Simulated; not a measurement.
# Li3Sn2: results and run times by method

Li3Sn2 has 5 atoms, and is taken here with a charge of −1 and with spin multiplicity 3, which need not be its ground state. A run at the PBE0-D4/def2-TZVPD level (163 basis functions) took 25 s, on 2 threads of an Arm Neoverse V2. Every run below took under a minute.

Neighbour distances: Sn–Sn 2.70 Å, Li–Sn 2.67 to 2.93 Å, Li–Li 3.01 Å. Single points, run with an electronic-structure code. Settings: def2-TZVPD (163 functions); unrestricted; no search from other starts; core potential. Each one ran with 2 threads of an Arm Neoverse V2.
- PBE-D4 (started from an earlier run): 13 s; energy −451.20527 hartree
- r²SCAN-D4 (started from an earlier run): 40 s; energy −451.41538 hartree
- PBE0-D4: 25 s; energy −451.22653 hartree

No ratio to PBE-D4 is drawn for r²SCAN-D4 or PBE0-D4, because of different settings or a start from an earlier run. The highest filled level lies above zero in at least one run, where the extra charge is then held only by the finite basis.

The PBE0-D4 run was launched with `dft run in.yaml --threads 2 --pin off --events-out ev --progress --plain --max-ram 4352MiB`.

Each time is the wall time of a single run on a host shared with other jobs, which makes it rough. The times of the program are those of a development build of December 2026. Results belong to these settings; their convergence is not shown here.
